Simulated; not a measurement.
# Ba3Y: results and run times by method

The system is a crystal of composition Ba3Y. A relaxation of cell and atoms at the r²SCAN level (4 atoms, 12×12×12 k mesh) took 17 min, on 1 thread of an Arm Neoverse V2.

Starting cell: 4 atoms, space group I4/mmm, edges of 7.258 Å, angles of 131.9°, 131.9° and 70.3°, 51.85 Å³ per atom. Relaxations of cell and atoms, computed with an electronic-structure code. Settings: a 12×12×12 k mesh; no spin polarisation.

| Method | Basis | Relaxed volume (Å³/atom) | Gap (eV) | Wall time | Hardware |
| --- | --- | --- | --- | --- | --- |
| PBE | PAW, 420 eV | 51.32 | none | 2.7 min | 1 thread, AMD EPYC 9B14 (Zen 4) |
| r²SCAN | PAW, 500 eV | 52.50 | none | 17 min | 1 thread, Arm Neoverse V2 |

No cost ratio is given, since the runs differ in hardware and settings.

The r²SCAN run was launched with `dft run input.yaml --threads 1 --pin off --max-ram 3072MiB --backend cpu --events-out ev --progress --plain --runs-dir out`.

Times are wall-clock times, each measured once on a host shared with other jobs, which makes it rough. The program was a development build of December 2026, and later builds may differ in speed. The results hold for the settings shown, and need not be converged.
